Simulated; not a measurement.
# How long does r²SCAN take for C4H4BrF3?

C4H4BrF3 (SMILES FC(=CCBr)C(F)F) has 12 atoms, and is taken here as neutral and with spin multiplicity 1. A run at the r²SCAN-D4/def2-SVP level (150 basis functions) finished in 2.2 s, on 4 threads of an Arm Neoverse V1. Every run below took under ten seconds.

Neighbour distances: C–Br 1.97 Å, C–F 1.34 to 1.35 Å, C–C 1.33 to 1.51 Å, C–H 1.08 to 1.10 Å. Single points, computed with an electronic-structure code. Each one ran with 4 threads of an Arm Neoverse V1.

| Method | Basis | Energy (hartree) | Wall time | Notes |
| --- | --- | --- | --- | --- |
| r²SCAN-D4 | def2-SVP (150 functions) | −3027.60568 | 2.2 s | no search from other starts |
| HF | STO-3G (57 functions) | −2990.69136 | 0.26 s |  |

No cost ratio is given, since the runs differ in settings.

The r²SCAN-D4/def2-SVP run was launched with `dft run input.yaml --threads 4 --pin off --max-ram 7830MiB --events-out events.jsonl --progress --plain --runs-dir runs`.

Each time is the wall time of a single run on a shared host, where other jobs can slow it. The times of the program are those of a development build of December 2026. Unless noted, its times include a search for a lower state from other starts. Results belong to these settings; their convergence is not shown here.
